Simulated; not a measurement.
# What HF and r²SCAN cost for AgPHOF3

AgPHOF3 has 7 atoms, and is taken here as neutral and with spin multiplicity 1. A run at the r²SCAN-D4/def2-SVP level (110 basis functions) finished in 1.3 s, on 2 threads of an Intel Xeon 6975P-C (Granite Rapids). Every run below took under ten seconds.

Neighbour distances include: Ag–P 2.42 Å, Ag–O 2.12 Å, P–F 1.64 Å, O–F 1.37 Å. No bond of normal length joins AgPHOF2 and F, which come within 1.79 Å. Single points, run with an electronic-structure code. Each one ran with 2 threads of an Intel Xeon 6975P-C (Granite Rapids).

| Method | Basis | Energy (hartree) | HOMO–LUMO gap (eV) | Wall time | Notes |
| --- | --- | --- | --- | --- | --- |
| r²SCAN-D4 | def2-SVP (110 functions) | −862.87676 | 1.19 | 1.3 s | no search from other starts; core potential |
| HF | STO-3G (57 functions) | −5851.69359 | – | 1.1 s |  |

No cost ratio is given, since the runs differ in settings.

The r²SCAN-D4/def2-SVP run was launched with `dft run input.yaml --threads 2 --pin off --max-ram 5220MiB --events-out events.jsonl --progress --plain --runs-dir runs`.

Times are wall-clock times, each measured once on a host shared with other jobs, which makes it rough. The times of the program are those of a development build of December 2026. Unless noted, its times include a search for a lower state from other starts. The results hold for the settings shown, and need not be converged.
